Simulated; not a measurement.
# How long does PBE0 take for SiPHO?

SiPHO (SMILES O1[Si]#[PH]1) has 4 atoms, and is taken here as neutral and with spin multiplicity 3, which need not be its ground state. A run at the PBE0/def2-TZVPD level (135 basis functions) took 17 s, on 1 thread of an Intel Xeon at 2.5 GHz (Skylake/Cascade Lake). Every run below took under a minute.

Neighbour distances: Si–P 2.28 Å, P–O 1.80 Å, Si–O 1.65 Å, P–H 1.43 Å. Single point, computed with an electronic-structure code. Settings: def2-TZVPD (135 functions); unrestricted. PBE0 took 17 s on 1 thread of an Intel Xeon at 2.5 GHz (Skylake/Cascade Lake). Result: energy −706.29973 hartree.

Another geometry was used too. Neighbour distances: Si–P 2.22 Å, P–O 1.74 Å, Si–O 1.65 Å, P–H 1.41 Å. Single point, run with an electronic-structure code. Settings: def2-SVP (55 functions); unrestricted; no search from other starts. r²SCAN-D4 took 4.2 s on 1 thread of an Intel Xeon at 2.5 GHz (Skylake/Cascade Lake). Result: energy −706.21833 hartree.

The PBE0/def2-TZVPD run was launched with `dft run input.yaml --threads 1 --pin off --max-ram 2610MiB --events-out events.jsonl --progress --plain --runs-dir runs`.

Times are wall-clock times, each measured once on a shared host, where other jobs can slow it. The times of the program are those of a development build of December 2026. Unless noted, its times include a search for a lower state from other starts. The results hold for the settings shown, and need not be converged.
